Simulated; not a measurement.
# What HF and r²SCAN cost for C4H7NOSi

C4H7NOSi (SMILES NC1=C(O)[SiH2]C=C1) has 14 atoms, and is taken here as neutral and with spin multiplicity 1. A run at the r²SCAN-D4/def2-SVP level (137 basis functions) needed 2.8 s, on 2 threads of an Intel Xeon at 2.7 GHz. Every run below took under ten seconds.

Neighbour distances include: Si–C 1.88 to 1.89 Å, C–O 1.37 Å, C–N 1.40 Å, C–C 1.34 to 1.46 Å. Single points, computed with an electronic-structure code. Each one ran with 2 threads of an Intel Xeon at 2.7 GHz.
- r²SCAN-D4 (def2-SVP, 137 functions; no search from other starts): 2.8 s; energy −575.56979 hartree, HOMO–LUMO gap 2.65 eV
- HF (STO-3G, 46 functions): 0.43 s; energy −566.81515 hartree

No ratio is drawn from the two times, since the runs differ in settings.

The r²SCAN-D4/def2-SVP run was launched with `dft run input.yaml --threads 2 --pin off --max-ram 5220MiB --events-out events.jsonl --progress --plain --runs-dir runs`.

Times are wall-clock times, each measured once on a shared host, where other jobs can slow it. The program was a development build of December 2026, and later builds may differ in speed. Unless noted, its times include a search for a lower state from other starts. The results hold for the settings shown, and need not be converged.
